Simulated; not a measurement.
# How long does CCSD(T) take for C3H3FNa?

C3H3FNa has 8 atoms, and is taken here with a charge of +1 and with spin multiplicity 1. A run at the CCSD(T)/def2-SVP level (86 basis functions) finished in 9.3 s, on 1 thread of an Arm Neoverse V1. Every run below took under a minute.

Neighbour distances include: Na–F 2.18 Å, Na–C 2.82 Å, C–F 1.43 Å, C–C 1.21 to 1.46 Å. Single points, computed with an electronic-structure code. Each one ran with 1 thread of an Arm Neoverse V1.

| Method | Basis | Energy (hartree) | Correlation energy (hartree) | HOMO–LUMO gap (eV) | Wall time | Notes |
| --- | --- | --- | --- | --- | --- | --- |
| PBE0 | def2-TZVPD (213 functions) | −377.74573 | – | 7.51 | 13 s | also forces |
| MP2 | def2-TZVPP (198 functions) | −377.38041 | −0.87862 | – | 6.0 s | 5 frozen orbitals |
| CCSD(T) | def2-SVP (86 functions) | −376.81074 | −0.61838 | – | 9.3 s | 5 frozen orbitals |

No ratio to PBE0/def2-TZVPD is drawn for MP2/def2-TZVPP or CCSD(T)/def2-SVP, since the runs differ in settings.

The CCSD(T)/def2-SVP run was launched with `dft run input.yaml --threads 1 --pin off --max-ram 2610MiB --events-out events.jsonl --progress --plain --runs-dir runs`.

Times are wall-clock times, each measured once on a host shared with other jobs, which makes it rough. The program was a development build of December 2026, and later builds may differ in speed. Unless noted, its times include a search for a lower state from other starts. Results belong to these settings; their convergence is not shown here.
